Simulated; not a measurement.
Al47N47O: results and run times by method

The system is a supercell of composition Al47N47O with a charge of −2 per cell. A run at the HSE06 level (95 atoms, 1×1×1 shifted k mesh) took 3.0 min, on 8 threads of an Arm Neoverse V1, building on an earlier run. Every run below took under five minutes.

Cell: 95 atoms, edges of 10.842, 10.842 and 10.035 Å, angles of 90°, 90° and 120°, 10.75 Å³ per atom. Single points with forces, computed with an electronic-structure code. Settings: no spin polarisation. Each run used 8 threads of an Arm Neoverse V1.

Method  Basis                         k mesh         Gap (eV)  Largest force (eV/Å)  Wall time  Notes
PBE     PAW (an earlier set), 420 eV  2×2×2 shifted  3.37      0.018                 53 s       started from an earlier run; also populations and analysis of states
r²SCAN  PAW (an earlier set), 500 eV  1×1×1 shifted  4.39      0.206                 19 s
HSE06   PAW (an earlier set), 420 eV  1×1×1 shifted  5.16      0.239                 3.0 min    started from an earlier run; also populations and analysis of states

No ratio to PBE is drawn for r²SCAN or HSE06, since the runs differ in settings.

The HSE06 run was launched with:
    dft run input.yaml --threads 8 --pin off --max-ram 19783MiB --backend cpu --events-out ev --progress --plain --runs-dir out

Times are wall-clock times, each measured once on a host shared with other jobs, which makes it rough. The program was a development build of December 2026, and later builds may differ in speed. Gaps lie between the cell's highest filled and lowest empty level on the k mesh. The results hold for the settings shown, and need not be converged.
